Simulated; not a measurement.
# How long does CCSD(T) take for C2H9ClGeSi?

C2H9ClGeSi (SMILES Cl[SiH2]C[CH2][GeH3]) has 14 atoms, and is taken here as neutral and with spin multiplicity 1. A run at the CCSD(T)/def2-SVP level (141 basis functions) finished in 6.0 s, on 4 threads of an AMD EPYC 9R45 (Zen 5). Every run below took under ten seconds.

Neighbour distances include: Ge–C 1.98 Å, Si–Cl 2.09 Å, Si–C 1.89 Å, C–C 1.54 Å. Single points, computed with an electronic-structure code. Hardware for each run: 4 threads of an AMD EPYC 9R45 (Zen 5).
- MP2 (def2-TZVPP, 320 functions; 21 frozen orbitals): 2.6 s; energy −2905.80948 hartree, correlation energy −0.93142 hartree
- CCSD(T) (def2-SVP, 141 functions; 21 frozen orbitals): 6.0 s; energy −2905.10982 hartree, correlation energy −0.84381 hartree

No cost ratio is given, since the runs differ in settings.

Another geometry was used too. Neighbour distances include: Ge–C 1.97 Å, Si–Cl 2.02 Å, Si–C 1.90 Å, C–C 1.53 Å. Single point, computed with an electronic-structure code. Settings: def2-SVP (141 functions); no search from other starts. r²SCAN-D4 took 0.64 s on 4 threads of an AMD EPYC 9R45 (Zen 5). Result: energy −2907.69545 hartree.

The CCSD(T)/def2-SVP run was launched with `dft run input.yaml --threads 4 --pin off --max-ram 7830MiB --events-out events.jsonl --progress --plain --runs-dir runs`.

Times are wall-clock times, each measured once on a shared host, where other jobs can slow it. The program was a development build of December 2026, and later builds may differ in speed. Unless noted, its times include a search for a lower state from other starts. Results belong to these settings; their convergence is not shown here.
